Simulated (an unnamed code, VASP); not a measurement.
# Mg4Se3S: PBEsol and r²SCAN

The system is a crystal of composition Mg4Se3S. A relaxation of cell and atoms at the r²SCAN+rVV10 level (8 atoms, 4×4×4 k mesh) finished in 33 s in the unnamed code, on 4 threads of an Arm Neoverse V1.

Starting cell: 8 atoms, space group Pm-3m, edges of 5.386 Å, angles of 90°, 19.53 Å³ per atom. Relaxation of cell and atoms, computed with the unnamed code. Further output: fields on a grid. Settings: plane waves to 500 eV with PAW; a 4×4×4 k mesh; no spin polarisation. r²SCAN+rVV10 took 33 s on 4 threads of an Arm Neoverse V1. Result: relaxed volume 19.59 Å³/atom, gap 2.59 eV.

The cell is the same as at the start above. Single point with forces and stress, run with VASP 6.6.1. Settings: plane waves to 600 eV with PAW (Mg, S, Se); a 4×4×4 k mesh; no spin polarisation; PBEsol with 1 MPI rank on an AMD EPYC (Zen 5). Result: gap 1.88 eV, pressure −0.1 GPa.

The r²SCAN+rVV10 run was launched with `dft run input.yaml --threads 4 --pin off --max-ram 4608MiB --backend cpu --events-out ev --progress --plain --runs-dir out`.

Each time is the wall time of a single run on a shared host, where other jobs can slow it. The times of the unnamed code are those of a development build of December 2026. Gaps are read on the k mesh, which can miss the band edges. Results belong to these settings; their convergence is not shown here.
